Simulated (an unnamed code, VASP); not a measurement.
# The cost of calculations on NiO

The system is a wire of composition NiO. A relaxation of the atoms and part of the cell at the r²SCAN level (2 atoms, 1×1×17 k mesh) took 1.7 min in the unnamed code, on 2 threads of an Arm Neoverse V1.

Starting cell: 2 atoms, edges of 9.000, 9.300 and 3.770 Å, angles of 90°. Relaxation of the atoms and part of the cell, computed with the unnamed code. Further output: populations and fields on a grid. Settings: plane waves to 500 eV with PAW; a 1×1×17 k mesh; spin-polarised. r²SCAN took 1.7 min on 2 threads of an Arm Neoverse V1. Result: gap 0.52 eV, net moment 2.00 μB.

Another structure of this composition: 2 atoms, edges of 9.000, 9.300 and 3.339 Å, angles of 90°. Single point with forces, stress and populations, computed with VASP 6.6.1. Settings: plane waves to 520 eV with PAW (Ni, O); a 1×1×17 k mesh; spin-polarised. PBE result: no gap, net moment 0.12 μB.

A busy host probably lengthened the run of PBE.

The r²SCAN run was launched with `dft run input.yaml --threads 2 --pin off --max-ram 5120MiB --backend cpu --events-out ev --progress --plain --runs-dir out`.

Each time is the wall time of a single run on a shared host, where other jobs can slow it. The times of the unnamed code are those of a development build of December 2026. With spin, its times can include a search for a lower state. Gaps lie between the cell's highest filled and lowest empty level on the k mesh. The 1×1×17 mesh is coarse, and a denser one would cost more. Some runs may not have reached the lowest state. The results hold for the settings shown, and need not be converged.
